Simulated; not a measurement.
# The cost of calculations on Si3NH8F

Si3NH8F has 13 atoms, and is taken here with a charge of −1 and with spin multiplicity 2. A run at the PBE0/def2-SVPD level (179 basis functions) took 5.7 s, on 2 threads of an Intel Xeon 6975P-C (Granite Rapids). Every run below took under five minutes.

Neighbour distances: Si–F 1.63 Å, Si–N 1.74 to 1.77 Å, Si–H 1.48 to 1.49 Å. Single point, run with an electronic-structure code. Settings: def2-SVPD (179 functions); unrestricted; no search from other starts. PBE0 took 5.7 s on 2 threads of an Intel Xeon 6975P-C (Granite Rapids). Result: energy −1027.04639 hartree.

Another geometry was used too. Neighbour distances: Si–F 1.62 Å, Si–N 1.67 to 1.78 Å, Si–H 1.42 to 1.56 Å. The geometry need not be a minimum. Single point, computed with an electronic-structure code. Settings: aug-cc-pVTZ (426 functions); unrestricted. ωB97X took 3.0 min on 4 threads of an Arm Neoverse V2. Result: energy −1028.02429 hartree.

The PBE0/def2-SVPD run was launched with `dft run input.yaml --threads 2 --pin off --max-ram 5220MiB --events-out events.jsonl --progress --plain --runs-dir runs`.

Each time is the wall time of a single run on a host shared with other jobs, which makes it rough. The program was a development build of December 2026, and later builds may differ in speed. Unless noted, its times include a search for a lower state from other starts. The results hold for the settings shown, and need not be converged.
